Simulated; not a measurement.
# The cost of calculations on GeSiH

GeSiH has 3 atoms, and is taken here with a charge of +1 and with spin multiplicity 1. A run at the CCSD(T)/def2-QZVPP level (189 basis functions) finished in 5.5 s, on one NVIDIA H100 GPU and 2 threads of an AMD EPYC 7R13 (Zen 3).

Neighbour distances: Ge–Si 2.19 Å, Si–H 1.50 Å. Single points, computed with an electronic-structure code.

| Method | Basis | Energy (hartree) | Correlation energy (hartree) | Wall time | Hardware | Notes |
| --- | --- | --- | --- | --- | --- | --- |
| PBE | cc-pVTZ (91 functions) | −2366.29879 | – | 9.5 s | 1 thread, AMD EPYC 7R13 (Zen 3) | unrestricted |
| r²SCAN | cc-pVTZ (91 functions) | −2366.72061 | – | 23 s | 1 thread, AMD EPYC 7R13 (Zen 3) | unrestricted; also forces |
| HF | cc-pVTZ (91 functions) | −2364.58294 | – | 8.0 s | 1 thread, AMD EPYC 7R13 (Zen 3) | unrestricted |
| B3LYP | cc-pVTZ (91 functions) | −2366.82664 | – | 10 s | 1 thread, AMD EPYC 7R13 (Zen 3) | unrestricted |
| PBE0 | cc-pVTZ (91 functions) | −2366.37283 | – | 7.0 s | 1 thread, AMD EPYC 7R13 (Zen 3) | unrestricted; also forces |
| ωB97M-V | cc-pVTZ (91 functions) | −2366.61780 | – | 27 s | 1 thread, AMD EPYC 7R13 (Zen 3) | unrestricted; also forces |
| B2PLYP | cc-pVTZ (91 functions) | −2366.22530 | – | 12 s | 1 thread, AMD EPYC 7R13 (Zen 3) | 19 frozen orbitals; unrestricted |
| RPA@PBE | cc-pVTZ (91 functions) | −2364.87353 | −0.32363 | 12 s | 1 thread, AMD EPYC 7R13 (Zen 3) | 19 frozen orbitals; unrestricted |
| CCSD(T) | cc-pVTZ (91 functions) | −2364.75504 | −0.20817 | 6.5 s | 1 thread, AMD EPYC 7R13 (Zen 3) | 19 frozen orbitals; also forces |
| CCSD(T) | def2-QZVPP (189 functions) | −2364.77023 | −0.21724 | 5.5 s | 1 × NVIDIA H100 + 2 threads, AMD EPYC 7R13 (Zen 3) | 19 frozen orbitals |

No ratio to PBE/cc-pVTZ is drawn for the higher levels, because of different hardware or settings or searches for a lower state. ⟨S²⟩ of the unrestricted determinant reaches 1.02, against 0.00 for a pure spin state.

The CCSD(T)/def2-QZVPP run was launched with `dft run in.yaml --threads 2 --pin off --events-out ev --progress --plain --max-ram 15360MiB --backend cuda --devices 0, --max-vram 18GiB`.

Each time is the wall time of a single run on a shared host, where other jobs can slow it. Other jobs may have used the GPU too. The program was a development build of December 2026, and later builds may differ in speed. Unless noted, its times include a search for a lower state from other starts. The results hold for the settings shown, and need not be converged.
